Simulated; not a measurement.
# Timings for C6H4HfO: MP2 and CCSD(T)

C6H4HfO has 12 atoms, and is taken here as neutral and with spin multiplicity 3, which need not be its ground state. A run at the CCSD(T)/def2-SVP level (150 basis functions) finished in 9.0 min, on 2 threads of an Arm Neoverse V2. Every run below took under ten minutes.

Neighbour distances include: Hf–O 1.91 Å, Hf–C 2.21 to 2.34 Å, C–C 1.23 to 1.40 Å, O–H 0.96 Å. Single points, computed with an electronic-structure code. Settings: unrestricted; core potential. Each one ran with 2 threads of an Arm Neoverse V2.
- MP2 (def2-TZVPP, 329 functions; 7 frozen orbitals): 3.7 min; energy −353.27363 hartree, correlation energy −1.39639 hartree
- CCSD(T) (def2-SVP, 150 functions; 7 frozen orbitals): 9.0 min; energy −352.71491 hartree, correlation energy −1.21070 hartree

No cost ratio is given, since the runs differ in settings. ⟨S²⟩ of the unrestricted determinant reaches 2.62, against 2.00 for a pure spin state.

The CCSD(T)/def2-SVP run was launched with `dft run input.yaml --threads 2 --pin off --max-ram 6090MiB --events-out events.jsonl --progress --plain --runs-dir runs`.

Times are wall-clock times, each measured once on a shared host, where other jobs can slow it. The times of the program are those of a development build of December 2026. Unless noted, its times include a search for a lower state from other starts. Results belong to these settings; their convergence is not shown here.
